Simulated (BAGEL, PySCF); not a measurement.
# Timings for C3H4NO: HF and PBE0

C3H4NO (SMILES N=[C]C1CO1) has 9 atoms, and is taken here as neutral and with spin multiplicity 2. A run at the PBE0/def2-TZVP level (179 basis functions) finished in 1.7 min in PySCF, on 1 thread of an Arm Neoverse V2. Every run below took under five minutes.

Neighbour distances include: C–O 1.39 to 1.40 Å, C–N 1.24 Å, C–C 1.45 to 1.48 Å, N–H 1.01 Å. Single point, run with PySCF 2.14.0. Settings: def2-TZVP (179 functions); unrestricted. PBE0 took 1.7 min on 1 thread of an Arm Neoverse V2. Result: energy −246.38685 hartree, dipole 1.38 D.

The geometry is the same as above. Single point, computed with BAGEL 1.2.2. Settings: 6-31G* (78 functions); restricted open-shell; density fitting with qzvpp-jkfit. HF took 2.8 s on 1 thread of an Intel Xeon at 2.6 GHz (Ice Lake). Result: energy −245.11339 hartree, dipole 1.52 D.

The PBE0/def2-TZVP run was launched with `OMP_NUM_THREADS=1 python input.py`.

Times are wall-clock times, each measured once on a host shared with other jobs, which makes it rough. The results hold for the settings shown, and need not be converged.
